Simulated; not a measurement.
Ni16BGe16: results and run times by method

The system is a supercell of composition Ni16BGe16. A run at the r²SCAN level (33 atoms, 3×2×3 k mesh) took 9.9 s, on one NVIDIA H100 GPU and 2 threads of an AMD EPYC 7R13 (Zen 3). Every run below took under ten seconds.

Cell: 33 atoms, edges of 8.683 Å, angles of 103.2°, 132.7° and 95.4°, 13.31 Å³ per atom. Single points with forces, computed with an electronic-structure code. Settings: a 3×2×3 k mesh; no spin polarisation. Hardware for each run: one NVIDIA H100 GPU and 2 threads of an AMD EPYC 7R13 (Zen 3).

Method  Basis                         Gap (eV)  Largest force (eV/Å)  Wall time
LDA     PAW (an earlier set), 420 eV  none      0.200                 4.7 s
PBEsol  PAW (an earlier set), 420 eV  none      0.092                 4.3 s
r²SCAN  PAW (an earlier set), 500 eV  none      0.177                 9.9 s

No ratio to LDA is drawn for r²SCAN, since the runs differ in settings.

Each time is the wall time of a single run on a shared host, where other jobs can slow it. Other jobs may have used the GPU too. The program was a development build of December 2026, and later builds may differ in speed. Results belong to these settings; their convergence is not shown here.
